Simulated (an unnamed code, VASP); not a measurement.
The cost of calculations on In

The system is a crystal of composition In. A relaxation of cell and atoms at the r²SCAN level (2 atoms, 10×10×10 k mesh) took 1.8 min in the unnamed code, on 2 threads of an Intel Xeon at 2.8 GHz (Skylake/Cascade Lake).

Starting cell: 2 atoms, space group P6_3/mmc, edges of 4.019, 4.019 and 4.055 Å, angles of 90°, 90° and 119.9°, 28.39 Å³ per atom. Relaxation of cell and atoms, computed with the unnamed code. Settings: plane waves to 500 eV with PAW; a 10×10×10 k mesh; no spin polarisation. r²SCAN took 1.8 min on 2 threads of an Intel Xeon at 2.8 GHz (Skylake/Cascade Lake). Result: relaxed volume 27.48 Å³/atom, no gap.

Starting cell: 2 atoms, space group Cmcm, edges of 3.158, 3.158 and 5.825 Å, angles of 90°, 90° and 107.8°, 27.67 Å³ per atom. Relaxation of cell and atoms, run with VASP 6.6.1. Settings: plane waves to 600 eV with PAW (In_d); a 6×6×4 k mesh; no spin polarisation; PBE with 1 MPI rank on an Intel Xeon Platinum 8488C (Sapphire Rapids). Result: relaxed volume 27.54 Å³/atom, no gap.

A busy host probably lengthened the run of PBE.

The r²SCAN run was launched with:
    dft run input.yaml --threads 2 --pin off --max-ram 5120MiB --backend cpu --events-out ev --progress --plain --runs-dir out

Times are wall-clock times, each measured once on a host shared with other jobs, which makes it rough. The times of the unnamed code are those of a development build of December 2026. The results hold for the settings shown, and need not be converged.
